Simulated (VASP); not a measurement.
# HfIr4Sn: results and run times by method

The system is a crystal of composition HfIr4Sn. A run at the r²SCAN level (6 atoms, 8×8×8 k mesh) needed 7.5 min in VASP, with 1 MPI rank on an Intel Xeon Platinum 8488C (Sapphire Rapids). Every run below took under ten minutes.

Cell: 6 atoms, space group F-43m, edges of 5.168 Å, angles of 60°, 16.27 Å³ per atom. Single point with forces and stress, computed with VASP 6.6.1. Settings: plane waves to 520 eV with PAW (Hf_pv, Ir, Sn_d); an 8×8×8 k mesh; no spin polarisation. r²SCAN took 7.5 min with 1 MPI rank on an Intel Xeon Platinum 8488C (Sapphire Rapids). Result: no gap, pressure 10.8 GPa, largest force 1.253 eV/Å.

The forces show that the atoms are well away from equilibrium. The time of r²SCAN includes a first step with PBE, which took 99 s.

Another cell: 6 atoms, space group F-43m, edges of 5.112 Å, angles of 60°, 15.75 Å³ per atom. Single point with forces and stress, run with VASP 6.6.1. Settings: plane waves to 500 eV with PAW (Hf_pv, Ir, Sn_d); a 6×6×6 k mesh; no spin polarisation. LDA took 43 s with 1 MPI rank on an Intel Xeon Platinum 8488C (Sapphire Rapids). Result: no gap, pressure 12.5 GPa, largest force 1.384 eV/Å.

The forces show that the atoms are well away from equilibrium.

Each step of the r²SCAN run was launched with `mpirun -np 1 vasp_std > vasp.out`.

Times are wall-clock times, each measured once on a shared host, where other jobs can slow it. The results hold for the settings shown, and need not be converged.
